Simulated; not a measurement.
# How long does CCSD(T) take for CH6IO?

CH6IO has 9 atoms, and is taken here with a charge of +1 and with spin multiplicity 1. A run at the CCSD(T)/def2-TZVPPD level (238 basis functions) needed 2.2 min, on 4 threads of an Arm Neoverse V1. Every run below took under five minutes.

Neighbour distances: C–I 2.14 Å, I–H 2.09 Å, O–H 0.97 to 1.09 Å, C–H 1.08 to 1.09 Å. Single points, run with an electronic-structure code. Settings: core potential. Hardware for each run: 4 threads of an Arm Neoverse V1.

| Method | Basis | Energy (hartree) | Correlation energy (hartree) | Wall time | Notes |
| --- | --- | --- | --- | --- | --- |
| BLYP-D4 | def2-TZVPPD (238 functions) | −414.32655 | – | 1.9 s |  |
| PBE-D4 | def2-TZVPPD (238 functions) | −414.26593 | – | 1.8 s |  |
| B97M-V | def2-TZVPPD (238 functions) | −414.37067 | – | 7.5 s |  |
| r²SCAN-D4 | def2-TZVPPD (238 functions) | −414.46538 | – | 3.1 s |  |
| B3LYP-D4 | def2-TZVPPD (238 functions) | −414.52210 | – | 2.2 s |  |
| HSE06-D4 | def2-TZVPPD (238 functions) | −414.29023 | – | 2.1 s |  |
| ωB97M-V | def2-TZVPPD (238 functions) | −414.33039 | – | 7.5 s |  |
| B2PLYP | def2-TZVPPD (238 functions) | −414.15408 | – | 4.8 s | 6 frozen orbitals |
| MP2 | def2-QZVPPD (418 functions) | −413.81767 | −1.15385 | 13 s | 6 frozen orbitals |
| CCSD(T) | def2-TZVPPD (238 functions) | −413.63071 | −0.97342 | 2.2 min | 6 frozen orbitals |

At the same numerical settings on the same kind of machine, ωB97M-V/def2-TZVPPD took about 4.2 times as long as PBE-D4/def2-TZVPPD, B2PLYP/def2-TZVPPD about 2.6 times and CCSD(T)/def2-TZVPPD about 74 times. No ratio to PBE-D4/def2-TZVPPD is drawn for MP2/def2-QZVPPD, since the runs differ in settings.

The CCSD(T)/def2-TZVPPD run was launched with `dft run in.yaml --threads 4 --pin off --events-out ev --progress --plain --max-ram 9574MiB`.

Times are wall-clock times, each measured once on a shared host, where other jobs can slow it. The program was a development build of December 2026, and later builds may differ in speed. Unless noted, its times include a search for a lower state from other starts. The results hold for the settings shown, and need not be converged.
